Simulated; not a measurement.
# What PBE and r²SCAN cost for ZnBr2

The system is a crystal of composition ZnBr2. A run at the r²SCAN level (12 atoms, 4×4×4 k mesh) needed 4.4 min, on 4 threads of an Arm Neoverse V2. Every run below took under five minutes.

Cell: 12 atoms, space group P2_1, edges of 7.818, 6.618 and 7.857 Å, angles of 90°, 99° and 90°, 33.46 Å³ per atom. Single points with forces and stress, run with an electronic-structure code. Settings: no spin polarisation. Hardware for each run: 4 threads of an Arm Neoverse V2.
- LDA (plane waves to 420 eV with PAW; 4×4×4 mesh; also bands on a path, DOS, populations and fields on a grid): 2.6 min; gap 2.83 eV, pressure −3.2 GPa, largest force 0.395 eV/Å
- PBE (plane waves to 420 eV with PAW; 2×4×2 mesh): 5.2 s; gap 3.09 eV, pressure 0.0 GPa, largest force 0.010 eV/Å
- r²SCAN (plane waves to 500 eV with PAW; 4×4×4 mesh; also bands on a path, DOS, populations and fields on a grid): 4.4 min; gap 3.68 eV, pressure −1.3 GPa, largest force 0.162 eV/Å

No ratio to PBE is drawn for r²SCAN, since the runs differ in settings.

The r²SCAN run was launched with `dft run input.yaml --threads 4 --pin off --max-ram 8192MiB --backend cpu --events-out ev --progress --plain --runs-dir out`.

Times are wall-clock times, each measured once on a shared host, where other jobs can slow it. The times of the program are those of a development build of December 2026. Gaps are read on the k mesh, which can miss the band edges. Results belong to these settings; their convergence is not shown here.
